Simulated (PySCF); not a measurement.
# How long does B3LYP take for C4H4F4Se?

C4H4F4Se (SMILES FC=C[Se]CC(F)(F)F) has 13 atoms, and is taken here as neutral and with spin multiplicity 1. An NMR calculation at the B3LYP/pcSseg-1 level (197 basis functions) finished in 41 s in PySCF, on 1 thread of an AMD EPYC 7R43 (Zen 3). Every run below took under a minute.

Neighbour distances: C–Se 1.89 to 1.94 Å, C–F 1.33 to 1.34 Å, C–C 1.33 to 1.51 Å, C–H 1.09 to 1.10 Å. NMR calculations, run with PySCF 2.14.0 (with in-house routines). Settings: pcSseg-1 (197 functions); density fitting. Each run used 1 thread of an AMD EPYC 7R43 (Zen 3).

| Method | Mean C shielding (ppm) | Mean H shielding (ppm) | HOMO–LUMO gap (eV) | Wall time | Notes |
| --- | --- | --- | --- | --- | --- |
| B3LYP | 68.1 | 26.92 | 5.73 | 41 s |  |
| PBE0 | 75.1 | 26.78 | 6.18 | 50 s | also field gradients |

No ratio is drawn from the two times, since the runs differ in settings.

Each time is the wall time of a single run on a shared host, where other jobs can slow it. The results hold for the settings shown, and need not be converged.
